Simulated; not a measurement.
# Sc2GaAs3 at 2 levels of theory: results, times and hardware

The system is a crystal of composition Sc2GaAs3. A run at the r²SCAN level (6 atoms, 10×10×10 k mesh) finished in 1.9 min, on 1 thread of an Intel Xeon Platinum 8375C (Ice Lake). Every run below took under five minutes.

Starting cell: 6 atoms, space group Immm, edges of 5.550 Å, angles of 116.8°, 110.5° and 101.5°, 21.54 Å³ per atom. Relaxation of cell and atoms, computed with an electronic-structure code. Settings: plane waves to 420 eV with PAW; a 4×4×4 k mesh; no spin polarisation. PBE took 2.0 min on 1 thread of an Intel Xeon Platinum 8375C (Ice Lake). Result: relaxed volume 25.77 Å³/atom, no gap.

Another cell: 6 atoms, space group Immm, edges of 6.775 Å, angles of 146.8°, 132.5° and 59.2°, 20.74 Å³ per atom. Single point with forces and stress, computed with an electronic-structure code. Settings: plane waves to 500 eV with PAW; a 10×10×10 k mesh; no spin polarisation. r²SCAN took 1.9 min on 1 thread of an Intel Xeon Platinum 8375C (Ice Lake). Result: no gap, pressure −1.4 GPa, largest force 0.139 eV/Å.

The r²SCAN run was launched with `dft run input.yaml --threads 1 --pin off --max-ram 2560MiB --backend cpu --events-out ev --progress --plain --runs-dir out`.

Each time is the wall time of a single run on a host shared with other jobs, which makes it rough. The times of the program are those of a development build of December 2026. Results belong to these settings; their convergence is not shown here.
